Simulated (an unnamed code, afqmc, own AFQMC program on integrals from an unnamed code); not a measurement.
# How long does CCSD(T) take for CH6NOY?

CH6NOY has 10 atoms, and is taken here with a charge of +1 and with spin multiplicity 2. A run at the CCSD(T)/def2-TZVPP level (233 basis functions) needed 31 s in the unnamed code, on one NVIDIA H100 GPU and 1 thread of an AMD EPYC 7R13 (Zen 3).

Neighbour distances include: Y–O 2.02 Å, Y–N 2.14 Å, Y–C 2.38 Å, O–H 0.96 Å. The geometry need not be a minimum. Single points, run with the unnamed code. Settings: unrestricted; core potential.

| Method | Basis | Energy (hartree) | Correlation energy (hartree) | Wall time | Hardware | Notes |
| --- | --- | --- | --- | --- | --- | --- |
| PBE | def2-TZVP (169 functions) | −209.68236 | – | 17 s | 1 thread, AMD EPYC 7R13 (Zen 3) |  |
| r²SCAN | def2-TZVP (169 functions) | −209.80396 | – | 39 s | 1 thread, AMD EPYC 7R13 (Zen 3) |  |
| B3LYP | def2-TZVP (169 functions) | −209.89763 | – | 21 s | 1 thread, AMD EPYC 7R13 (Zen 3) |  |
| PBE0 | def2-TZVP (169 functions) | −209.66333 | – | 22 s | 1 thread, AMD EPYC 7R13 (Zen 3) |  |
| ωB97M-V | def2-TZVP (169 functions) | −209.71331 | – | 41 s | 1 thread, AMD EPYC 7R13 (Zen 3) |  |
| B2PLYP | def2-TZVP (169 functions) | −209.59464 | – | 16 s | 1 thread, AMD EPYC 7R13 (Zen 3) | 7 frozen orbitals |
| MP2 | def2-QZVPP (432 functions) | −209.20462 | −0.73137 | 21 s | 1 × NVIDIA H100 + 1 thread, AMD EPYC 7R13 (Zen 3) | 7 frozen orbitals |
| CCSD(T) | def2-TZVPP (233 functions) | −209.19623 | −0.73455 | 31 s | 1 × NVIDIA H100 + 1 thread, AMD EPYC 7R13 (Zen 3) | 7 frozen orbitals |

No ratio to PBE/def2-TZVP is drawn for the higher levels, because of different hardware or settings or searches for a lower state.

The geometry is the same as above. Single point, computed with afqmc (an in-house AFQMC program). Settings: def2-TZVP (169 functions); unrestricted; 23 correlated electrons; integrals made beforehand. AFQMC/CISD (phaseless, with the CISD trial state; statistical error 0.52 millihartree) result: energy −209.17229 hartree.

The CCSD(T)/def2-TZVPP run was launched with `dft run in.yaml --threads 1 --pin off --events-out ev --progress --plain --max-ram 24576MiB --backend cuda --devices 0, --max-vram 18GiB`.

Each time is the wall time of a single run on a shared host, where other jobs can slow it. Other jobs may have used the GPU too. The times of the unnamed code are those of a development build of December 2026. Unless noted, its times include a search for a lower state from other starts. The results hold for the settings shown, and need not be converged.
